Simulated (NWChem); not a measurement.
KSiHOBrCl at 2 levels of theory: results, times and hardware

KSiHOBrCl has 6 atoms, and is taken here as neutral and with spin multiplicity 1. A run at the CAM-B3LYP/pcseg-1 level took 60 s in NWChem, on 1 thread of an Intel Xeon Platinum 8375C (Ice Lake). Every run below took under five minutes.

Neighbour distances: K–Br 2.85 Å, Si–Cl 2.11 Å, Si–O 1.64 Å, O–H 0.96 Å. No bond of normal length joins KBr and SiHOCl, which come within 3.62 Å. Single point, computed with NWChem 7.3.0. Settings: pcseg-1. CAM-B3LYP took 60 s on 1 thread of an Intel Xeon Platinum 8375C (Ice Lake). Result: energy −3999.49204 hartree.

Another geometry was used too. Neighbour distances: K–Br 2.85 Å, Si–Cl 2.11 Å, Si–O 1.64 Å, O–H 0.96 Å. No bond of normal length joins KBr and SiHOCl, which come within 5.86 Å. Single point, computed with NWChem 7.3.0. Settings: pcseg-1. TPSS-D3(BJ) took 97 s on 1 thread of an Intel Xeon Platinum 8375C (Ice Lake). Result: energy −3999.31549 hartree.

The CAM-B3LYP run was launched with:
    nwchem geom.nw > geom.out

Each time is the wall time of a single run on a shared host, where other jobs can slow it. The results hold for the settings shown, and need not be converged.
